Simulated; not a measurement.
# The cost of calculations on CH3AlSiSn

CH3AlSiSn has 7 atoms, and is taken here as neutral and with spin multiplicity 1. A run at the r²SCAN-D4/def2-SVP level (91 basis functions) finished in 3.9 s, on 1 thread of an Arm Neoverse V1. Every run below took under ten seconds.

Neighbour distances include: Al–Sn 2.63 Å, Sn–C 2.13 Å, Al–Si 2.47 Å, Si–C 1.84 Å. Single points, computed with an electronic-structure code. Hardware for each run: 1 thread of an Arm Neoverse V1.
- r²SCAN-D4 (def2-SVP, 91 functions; no search from other starts; core potential): 3.9 s; energy −785.85525 hartree
- HF (STO-3G, 53 functions): 0.95 s; energy −6526.89608 hartree

No cost ratio is given, since the runs differ in settings.

The r²SCAN-D4/def2-SVP run was launched with `dft run input.yaml --threads 1 --pin off --max-ram 2610MiB --events-out events.jsonl --progress --plain --runs-dir runs`.

Times are wall-clock times, each measured once on a host shared with other jobs, which makes it rough. The program was a development build of December 2026, and later builds may differ in speed. Unless noted, its times include a search for a lower state from other starts. The results hold for the settings shown, and need not be converged.
